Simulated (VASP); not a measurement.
# Sr2ReZnO6: results and run times by method

The system is a slab of composition Sr2ReZnO6. A run at the r²SCAN level (10 atoms, 4×4×1 k mesh) needed 25 min in VASP, with 1 MPI rank on an Intel Xeon.

Cell: 10 atoms, edges of 5.667, 5.488 and 13.068 Å, angles of 90°. Single point with forces, stress and fields on a grid, computed with VASP 6.6.1. Settings: plane waves to 580 eV with PAW (O, Re, Sr_sv, Zn); a 4×4×1 k mesh; no spin polarisation. r²SCAN took 25 min with 1 MPI rank on an Intel Xeon. Result: no gap, largest force 3.805 eV/Å.

The forces show that the atoms are well away from equilibrium. The time of r²SCAN includes a first step with PBE, which took 9.3 min.

Cell: 10 atoms, edges of 5.667, 5.488 and 13.068 Å, angles of 90°. Its atoms' positions may differ from those above. Single point with forces, stress and fields on a grid, computed with VASP 6.6.1. Settings: plane waves to 520 eV with PAW (O, Re, Sr_sv, Zn); a 3×3×1 k mesh; no spin polarisation. PBE took 4.5 min with 1 MPI rank on an Intel Xeon. Result: no gap, largest force 3.592 eV/Å.

The forces show that the atoms are well away from equilibrium.

Each step of the r²SCAN run was launched with `mpirun -np 1 vasp_std > vasp.out`.

Each time is the wall time of a single run on a host shared with other jobs, which makes it rough. The 3×3×1 and 4×4×1 meshes are coarse, and a denser one would cost more. Results belong to these settings; their convergence is not shown here.
